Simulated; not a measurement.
# K2LiTlCl6: results and run times by method

The system is a crystal of composition K2LiTlCl6. A run at the HSE06 level (10 atoms, 4×4×4 k mesh) took 83 s, on 8 threads of an Arm Neoverse V2.

Cell: 10 atoms, space group Fm-3m, edges of 7.159 Å, angles of 60°, 25.94 Å³ per atom. Single points with forces, stress and bands on a path, computed with an electronic-structure code. Settings: a 4×4×4 k mesh; no spin polarisation. Each one ran with 8 threads of an Arm Neoverse V2.
- PBE (plane waves to 420 eV with PAW): 3.1 s; gap 1.74 eV, pressure 1.9 GPa, largest force 0.144 eV/Å
- r²SCAN (plane waves to 500 eV with PAW): 3.2 s; gap 2.15 eV, pressure 0.7 GPa, largest force 0.002 eV/Å
- HSE06 (plane waves to 420 eV with PAW; also fields on a grid): 83 s; gap 2.96 eV, pressure 0.8 GPa, largest force 0.116 eV/Å
- PBE0 (plane waves to 420 eV with PAW; also fields on a grid): 91 s; gap 3.69 eV, pressure 0.7 GPa, largest force 0.121 eV/Å

No ratio to PBE is drawn for r²SCAN, HSE06 or PBE0, since the runs differ in settings. The gap is 1.22 eV wider with HSE06 than with PBE.

Starting cell: 10 atoms, space group Fm-3m, edges of 7.195 Å, angles of 60°, 26.34 Å³ per atom. Relaxation of cell and atoms, computed with an electronic-structure code. Settings: plane waves to 500 eV with PAW; a 4×4×4 k mesh; no spin polarisation. r²SCAN+rVV10 took 17 s on 8 threads of an Arm Neoverse V2. Result: relaxed volume 25.94 Å³/atom, gap 2.14 eV.

The HSE06 run was launched with `dft run input.yaml --threads 8 --pin off --max-ram 11059MiB --backend cpu --events-out ev --progress --plain --runs-dir out`.

Times are wall-clock times, each measured once on a host shared with other jobs, which makes it rough. The times of the program are those of a development build of December 2026. Gaps are read on the k mesh, which can miss the band edges. Results belong to these settings; their convergence is not shown here.
